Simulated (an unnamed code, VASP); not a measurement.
The cost of calculations on Sr3Ti2Si9O9

The system is an interface cell of composition Sr3Ti2Si9O9. A run at the HSE06 level (23 atoms, 6×6×1 k mesh) took 34 s in the unnamed code, on one NVIDIA H100 GPU and 4 threads of an AMD EPYC 7R13 (Zen 3).

Cell: 23 atoms, edges of 3.868, 3.868 and 22.364 Å, angles of 90°. Single points, run with the unnamed code. Settings: no spin polarisation. Each run used one NVIDIA H100 GPU and 4 threads of an AMD EPYC 7R13 (Zen 3).

Method  Basis                         k mesh  Gap (eV)  Largest force (eV/Å)  Wall time  Notes
r²SCAN  PAW (an earlier set), 500 eV  8×8×2   0.01      0.184                 9.3 s      also forces
HSE06   PAW (an earlier set), 420 eV  6×6×1   0.25      –                     34 s

No ratio is drawn from the two times, since the runs differ in settings.

Another structure of this composition: 23 atoms, edges of 3.868, 3.868 and 29.221 Å, angles of 90°. Single points with forces and stress, run with VASP 6.6.1. Settings: no spin polarisation. Each run used 1 MPI rank on an AMD EPYC (Zen 5).

Method  Basis                              k mesh  Gap (eV)  Largest force (eV/Å)  Notes
PBE     PAW (O, Si, Sr_sv, Ti_sv), 520 eV  8×8×2   0.04      0.063
r²SCAN  PAW (O, Si, Sr_sv, Ti_sv), 580 eV  8×8×1   0.03      0.160                 also fields on a grid

r²SCAN includes a first step with PBE.

Each step of the r²SCAN (VASP) run was launched with:
    mpirun -np 1 vasp_std > vasp.out

Each time is the wall time of a single run on a host shared with other jobs, which makes it rough. Other jobs may have used the GPU too. The times of the unnamed code are those of a development build of December 2026. Gaps lie between the cell's highest filled and lowest empty level on the k mesh. Results belong to these settings; their convergence is not shown here.
